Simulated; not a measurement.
# Al36N35O at 3 levels of theory: results, times and hardware

The system is a supercell of composition Al36N35O with a charge of +1 per cell. A run at the HSE06 level (72 atoms, 1×1×1 shifted k mesh) took 79 s, on 8 threads of an Arm Neoverse V1, building on an earlier run. Every run below took under five minutes.

Cell: 72 atoms, edges of 9.389, 9.389 and 10.035 Å, angles of 90°, 90° and 120°, 10.64 Å³ per atom. Single points with forces, run with an electronic-structure code. Settings: no spin polarisation. Each one ran with 8 threads of an Arm Neoverse V1.

| Method | Basis | k mesh | Gap (eV) | Largest force (eV/Å) | Wall time | Notes |
| --- | --- | --- | --- | --- | --- | --- |
| PBE | PAW (an earlier set), 420 eV | 2×2×2 shifted | 4.64 | 0.075 | 23 s | started from an earlier run; also populations and analysis of states |
| r²SCAN | PAW (an earlier set), 500 eV | 1×1×1 shifted | 5.71 | 0.046 | 10 s |  |
| HSE06 | PAW (an earlier set), 420 eV | 1×1×1 shifted | 6.46 | 0.045 | 79 s | started from an earlier run; also populations and analysis of states |

No ratio to PBE is drawn for r²SCAN or HSE06, since the runs differ in settings.

The HSE06 run was launched with `dft run input.yaml --threads 8 --pin off --max-ram 19783MiB --backend cpu --events-out ev --progress --plain --runs-dir out`.

Times are wall-clock times, each measured once on a host shared with other jobs, which makes it rough. The program was a development build of December 2026, and later builds may differ in speed. Gaps lie between the cell's highest filled and lowest empty level on the k mesh. The 1×1×1 mesh is coarse, and a denser one would cost more. The results hold for the settings shown, and need not be converged.
